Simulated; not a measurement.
# Timings for NaTaO3: r²SCAN and HSE06

The system is a periodic cell of composition NaTaO3. A run at the HSE06 level (40 atoms, 1×1×1 k mesh) took 39 s, on one NVIDIA H100 GPU and 2 threads of an AMD EPYC 7R13 (Zen 3). Every run below took under a minute.

Cell: 40 atoms, space group Pm-3m, edges of 7.890 Å, angles of 90°, 12.28 Å³ per atom. Single points with forces, populations and analysis of states, computed with an electronic-structure code. Settings: a 1×1×1 k mesh; no spin polarisation.

| Method | Basis | Gap (eV) | Wall time | Hardware | Notes |
| --- | --- | --- | --- | --- | --- |
| r²SCAN | PAW, 500 eV | 2.48 | 13 s | 2 threads, AMD EPYC 7R13 (Zen 3) |  |
| HSE06 | PAW, 420 eV | 3.46 | 39 s | 1 × NVIDIA H100 + 2 threads, AMD EPYC 7R13 (Zen 3) | also fields on a grid |

No cost ratio is given, since the runs differ in hardware and settings.

The HSE06 run was launched with `dft run in.yaml --threads 2 --pin off --max-ram 30400MiB --runs-dir r --events-out ev --progress --plain --backend cuda --devices 0, --max-vram 18GiB`.

Times are wall-clock times, each measured once on a shared host, where other jobs can slow it. Other jobs may have used the GPU too. The program was a development build of December 2026, and later builds may differ in speed. Gaps are read on the k mesh, which can miss the band edges. The 1×1×1 mesh is coarse, and a denser one would cost more. The results hold for the settings shown, and need not be converged.
